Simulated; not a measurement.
# How long does r²SCAN take for TiZn4N4?

The system is a periodic cell of composition TiZn4N4. A run at the r²SCAN level (18 atoms, 6×6×4 k mesh) needed 3.8 min, on 1 thread of an Intel Xeon Platinum 8375C (Ice Lake). Every run below took under five minutes.

Cell: 18 atoms, space group P-1, edges of 5.496, 5.580 and 8.200 Å, angles of 71.2°, 81.1° and 70°, 12.41 Å³ per atom. Single points with forces, stress, populations and field gradients, run with an electronic-structure code. Settings: a 6×6×4 k mesh; no spin polarisation. Each one ran with 1 thread of an Intel Xeon Platinum 8375C (Ice Lake).
- PBE (plane waves to 420 eV with PAW): 2.1 min; gap 1.34 eV, pressure −1.2 GPa, largest force 0.080 eV/Å
- r²SCAN (plane waves to 500 eV with PAW): 3.8 min; gap 1.64 eV, pressure −5.5 GPa, largest force 0.163 eV/Å

No cost ratio is given, since the runs differ in settings.

The r²SCAN run was launched with `dft run input.yaml --threads 1 --pin off --max-ram 2560MiB --backend cpu --events-out ev --progress --plain --runs-dir out`.

Times are wall-clock times, each measured once on a host shared with other jobs, which makes it rough. The times of the program are those of a development build of December 2026. Gaps are read on the k mesh, which can miss the band edges. The results hold for the settings shown, and need not be converged.
